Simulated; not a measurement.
# The cost of calculations on MgNH2OBr

MgNH2OBr (SMILES [Br][Mg-]1[NH][OH+]1) has 6 atoms, and is taken here as neutral and with spin multiplicity 1. A run at the CCSD(T)/def2-TZVP level (154 basis functions) finished in 57 s, on 2 threads of an Arm Neoverse V2. Every run below took under a minute.

Neighbour distances include: Mg–Br 2.36 Å, Mg–O 2.05 Å, Mg–N 1.95 Å, N–O 1.54 Å. Single points, computed with an electronic-structure code. Each run used 2 threads of an Arm Neoverse V2.
- PBE0 (def2-TZVPD, 187 functions; also forces): 5.7 s; energy −2904.96220 hartree, HOMO–LUMO gap 5.74 eV, dipole 2.81 D
- CCSD(T) (def2-TZVP, 154 functions; 12 frozen orbitals): 57 s; energy −2903.56156 hartree, correlation energy −0.96605 hartree

No cost ratio is given, since the runs differ in settings.

Another geometry was used too. Neighbour distances include: Mg–Br 2.35 Å, Mg–O 2.39 Å, Mg–N 1.92 Å, N–O 1.46 Å. Single point, computed with an electronic-structure code. Settings: def2-SVP (88 functions); no search from other starts. r²SCAN-D4 took 1.4 s on 2 threads of an Arm Neoverse V2. Result: energy −2904.83933 hartree.

The CCSD(T)/def2-TZVP run was launched with `dft run input.yaml --threads 2 --pin off --max-ram 4350MiB --events-out events.jsonl --progress --plain --runs-dir runs`.

Each time is the wall time of a single run on a host shared with other jobs, which makes it rough. The program was a development build of December 2026, and later builds may differ in speed. Unless noted, its times include a search for a lower state from other starts. The results hold for the settings shown, and need not be converged.
